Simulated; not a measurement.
# Al2B5 at 3 levels of theory: results, times and hardware

Al2B5 has 7 atoms, and is taken here with a charge of −1 and with spin multiplicity 1. A run at the PBE0-D4/def2-TZVPD level (271 basis functions) needed 7.0 s, on 4 threads of an Arm Neoverse V1. Every run below took under a minute.

Neighbour distances: Al–Al 2.99 Å, Al–B 2.09 to 2.38 Å, B–B 1.57 to 1.71 Å. Single points, run with an electronic-structure code. Settings: def2-TZVPD (271 functions); no search from other starts. Each one ran with 4 threads of an Arm Neoverse V1.
- PBE-D4 (started from an earlier run): 4.8 s; energy −608.58801 hartree, HOMO–LUMO gap 0.22 eV
- LC-ωPBE (started from an earlier run): 12 s; energy −608.67589 hartree, HOMO–LUMO gap 5.30 eV
- PBE0-D4: 7.0 s; energy −608.63477 hartree, HOMO–LUMO gap 1.54 eV

No ratio to PBE-D4 is drawn for LC-ωPBE or PBE0-D4, because of different settings or a start from an earlier run. The highest filled level lies above zero in at least one run, where the extra charge is then held only by the finite basis.

The PBE0-D4 run was launched with `dft run in.yaml --threads 4 --pin off --events-out ev --progress --plain --max-ram 4787MiB`.

Times are wall-clock times, each measured once on a shared host, where other jobs can slow it. The program was a development build of December 2026, and later builds may differ in speed. Results belong to these settings; their convergence is not shown here.
